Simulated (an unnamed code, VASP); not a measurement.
# What PBE and HSE06 cost for CdSiN2

The system is a crystal of composition CdSiN2. A run at the HSE06 level (4 atoms, 6×6×4 k mesh) needed 97 s in the unnamed code, on 2 threads of an Arm Neoverse V1.

Cell: 4 atoms, space group P3m1, edges of 3.117, 3.117 and 5.745 Å, angles of 90°, 90° and 120°, 12.09 Å³ per atom. Single points with forces and stress, run with the unnamed code. Settings: no spin polarisation. Hardware for each run: 2 threads of an Arm Neoverse V1.

| Method | Basis | k mesh | Gap (eV) | Pressure (GPa) | Largest force (eV/Å) | Wall time | Notes |
| --- | --- | --- | --- | --- | --- | --- | --- |
| PBE | PAW, 420 eV | 12×12×4 | none | 4.5 | 0.339 | 8.2 s | also bands on a path |
| r²SCAN | PAW, 500 eV | 9×9×4 | none | 0.0 | 0.012 | 5.4 s |  |
| HSE06 | PAW, 420 eV | 6×6×4 | 0.64 | −1.3 | 0.223 | 97 s | also bands on a path |
| PBE0 | PAW, 420 eV | 6×6×4 | 1.34 | −1.5 | 0.224 | 91 s | also bands on a path |

No ratio to PBE is drawn for r²SCAN, HSE06 or PBE0, since the runs differ in settings.

Starting cell: 4 atoms, space group P3m1, edges of 3.151, 3.151 and 5.782 Å, angles of 90°, 90° and 120°, 12.43 Å³ per atom. Relaxations of cell and atoms, computed with VASP 6.6.1. Settings: a 12×12×4 k mesh; no spin polarisation. Hardware for each run: 1 MPI rank on an Intel Xeon.

| Method | Basis | Relaxed volume (Å³/atom) | Gap (eV) |
| --- | --- | --- | --- |
| PBEsol | PAW (Cd, N, Si), 600 eV | 12.06 | none |
| r²SCAN | PAW (Cd, N, Si), 660 eV | 12.17 | none |

Starting cell: 4 atoms, space group P3m1, edges of 3.117, 3.117 and 5.745 Å, angles of 90°, 90° and 120°, 12.09 Å³ per atom. Relaxation of cell and atoms, computed with the unnamed code. Settings: plane waves to 420 eV with PAW; a 6×6×4 k mesh; no spin polarisation. HSE06 took 2.7 min on 2 threads of an Arm Neoverse V1. Result: relaxed volume 12.03 Å³/atom, gap 0.73 eV.

The HSE06 (single point) run was launched with `dft run input.yaml --threads 2 --pin off --max-ram 2211MiB --backend cpu --events-out ev --progress --plain --runs-dir out`.

Each time is the wall time of a single run on a shared host, where other jobs can slow it. The unnamed code was a development build of December 2026, and later builds may differ in speed. Gaps are read on the k mesh, which can miss the band edges. Results belong to these settings; their convergence is not shown here.
